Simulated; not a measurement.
# CHAlSeSn at 4 levels of theory: results, times and hardware

CHAlSeSn has 5 atoms, and is taken here as neutral and with spin multiplicity 1. A run at the CCSD(T)/def2-SVP level (95 basis functions) finished in 18 s, on 1 thread of an Arm Neoverse V1. Every run below took under a minute.

Neighbour distances: Sn–C 2.04 Å, Al–Se 2.17 Å, Al–C 1.91 Å, C–H 1.11 Å. Single points, run with an electronic-structure code. Settings: core potential. Hardware for each run: 1 thread of an Arm Neoverse V1.

| Method | Basis | Energy (hartree) | Correlation energy (hartree) | HOMO–LUMO gap (eV) | Dipole (D) | Wall time | Notes |
| --- | --- | --- | --- | --- | --- | --- | --- |
| PBE0 | def2-TZVPD (202 functions) | −2896.57739 | – | 2.57 | 7.45 | 17 s | also forces |
| MP2 | def2-TZVPP (185 functions) | −2894.38175 | −0.79631 | – | – | 13 s | 19 frozen orbitals |
| CCSD(T) | def2-SVP (95 functions) | −2893.70245 | −0.54941 | – | – | 18 s | 19 frozen orbitals |

No ratio to PBE0/def2-TZVPD is drawn for MP2/def2-TZVPP or CCSD(T)/def2-SVP, since the runs differ in settings.

Another geometry was used too. Neighbour distances: Sn–C 2.05 Å, Al–Se 2.19 Å, Al–C 1.96 Å, C–H 1.11 Å. Single point, run with an electronic-structure code. Settings: def2-SVP (95 functions); no search from other starts; core potential. r²SCAN-D4 took 3.3 s on 1 thread of an Arm Neoverse V1. Result: energy −2896.61169 hartree.

The CCSD(T)/def2-SVP run was launched with `dft run input.yaml --threads 1 --pin off --max-ram 2610MiB --events-out events.jsonl --progress --plain --runs-dir runs`.

Times are wall-clock times, each measured once on a shared host, where other jobs can slow it. The program was a development build of December 2026, and later builds may differ in speed. Unless noted, its times include a search for a lower state from other starts. The results hold for the settings shown, and need not be converged.
